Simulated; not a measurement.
# Timings for Sr3PbO: PBE and r²SCAN

The system is a crystal of composition Sr3PbO. A relaxation of cell and atoms at the r²SCAN level (5 atoms, 8×8×8 k mesh) needed 42 s, on 1 thread of an Intel Xeon Platinum 8375C (Ice Lake). Every run below took under a minute.

Starting cell: 5 atoms, space group Pm-3m, edges of 5.173 Å, angles of 90°, 27.68 Å³ per atom. Relaxations of cell and atoms, computed with an electronic-structure code. Settings: an 8×8×8 k mesh; no spin polarisation.
- PBE (plane waves to 420 eV with PAW): 37 s on 1 thread of an Arm Neoverse V1; relaxed volume 28.19 Å³/atom, no gap
- r²SCAN (plane waves to 500 eV with PAW): 42 s on 1 thread of an Intel Xeon Platinum 8375C (Ice Lake); relaxed volume 27.54 Å³/atom, gap 0.05 eV

No cost ratio is given, since the runs differ in hardware and settings.

The r²SCAN run was launched with `dft run input.yaml --threads 1 --pin off --max-ram 2560MiB --backend cpu --events-out ev --progress --plain --runs-dir out`.

Each time is the wall time of a single run on a shared host, where other jobs can slow it. The program was a development build of December 2026, and later builds may differ in speed. Gaps are read on the k mesh, which can miss the band edges. The results hold for the settings shown, and need not be converged.
